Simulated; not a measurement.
# CH4BCl2N at 12 levels of theory: results, times and hardware

CH4BCl2N has 9 atoms, and is taken here as neutral and with spin multiplicity 1. A run at the CCSD(T)/def2-TZVPP level (233 basis functions) needed 3.0 min, on 4 threads of an Intel Xeon at 2.5 GHz. Every run below took under five minutes.

Neighbour distances include: B–Cl 1.76 to 1.77 Å, C–N 1.44 Å, B–N 1.38 Å, N–H 1.01 Å. The geometry need not be a minimum. Single points, run with an electronic-structure code. Hardware for each run: 4 threads of an Intel Xeon at 2.5 GHz.

| Method | Basis | Energy (hartree) | Correlation energy (hartree) | HOMO–LUMO gap (eV) | Wall time | Notes |
| --- | --- | --- | --- | --- | --- | --- |
| LDA | def2-TZVPP (233 functions) | −1036.64722 | – | – | 7.1 s |  |
| PBE-D4 | def2-TZVPP (233 functions) | −1040.18980 | – | – | 5.5 s |  |
| B97M-V | def2-TZVPP (233 functions) | −1040.48747 | – | – | 21 s |  |
| r²SCAN-D4 | def2-TZVPP (233 functions) | −1040.59138 | – | – | 13 s |  |
| HF | STO-3G (37 functions) | −1027.15278 | – | – | 1.5 s |  |
| B3LYP-D4 | def2-TZVPP (233 functions) | −1040.76962 | – | – | 14 s |  |
| PBE0-D4 | def2-TZVPP (233 functions) | −1040.27937 | – | 8.20 | 14 s |  |
| ωB97M-V | def2-TZVPP (233 functions) | −1040.62445 | – | – | 25 s |  |
| PBE-QIDH | def2-TZVPP (233 functions) | −1040.09083 | – | – | 22 s | 13 frozen orbitals |
| MP2 | def2-QZVPP (431 functions) | −1039.49746 | −0.93218 | – | 76 s | 13 frozen orbitals |
| RPA@PBE | def2-TZVPP (233 functions) | −1039.88729 | −1.40561 | – | 18 s | 13 frozen orbitals |
| CCSD(T) | def2-TZVPP (233 functions) | −1039.48347 | −0.94900 | – | 3.0 min | 13 frozen orbitals |

On like hardware and at like settings, B97M-V/def2-TZVPP took about 3.8 times as long as PBE-D4/def2-TZVPP, and CCSD(T)/def2-TZVPP about 33 times. No ratio to PBE-D4/def2-TZVPP is drawn for the other higher levels, because of different settings or possibly different loads on the hosts.

The CCSD(T)/def2-TZVPP run was launched with `dft run in.yaml --threads 4 --pin off --events-out ev --progress --plain --max-ram 9574MiB`.

Each time is the wall time of a single run on a shared host, where other jobs can slow it. The times of the program are those of a development build of December 2026. Unless noted, its times include a search for a lower state from other starts. Results belong to these settings; their convergence is not shown here.
